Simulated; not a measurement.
# C2H4B at 6 levels of theory: results, times and hardware

C2H4B has 7 atoms, and is taken here with a charge of +1 and with spin multiplicity 1. A run at the CCSD(T)/def2-TZVPP level (149 basis functions) finished in 8.5 s, on 2 threads of an Arm Neoverse V2. Every run below took under ten seconds.

Neighbour distances: B–C 1.42 Å, C–H 1.09 Å. Single points, run with an electronic-structure code. Settings: def2-TZVPP (149 functions). Each run used 2 threads of an Arm Neoverse V2.
- PBE-D4: 0.80 s; energy −102.95834 hartree
- r²SCAN-D4: 1.7 s; energy −103.03888 hartree
- B3LYP-D4: 1.1 s; energy −103.12357 hartree
- PBE0-D4: 1.1 s; energy −102.96601 hartree, HOMO–LUMO gap 3.92 eV
- ωB97M-V: 3.5 s; energy −103.04318 hartree
- CCSD(T) (3 frozen orbitals): 8.5 s; energy −102.85757 hartree, correlation energy −0.44650 hartree

On like hardware and at like settings, ωB97M-V took about 2.0 times as long as r²SCAN-D4, and CCSD(T) about 5.0 times.

The CCSD(T) run was launched with `dft run in.yaml --threads 2 --pin off --events-out ev --progress --plain --max-ram 4352MiB`.

Times are wall-clock times, each measured once on a host shared with other jobs, which makes it rough. The times of the program are those of a development build of December 2026. Unless noted, its times include a search for a lower state from other starts. The results hold for the settings shown, and need not be converged.
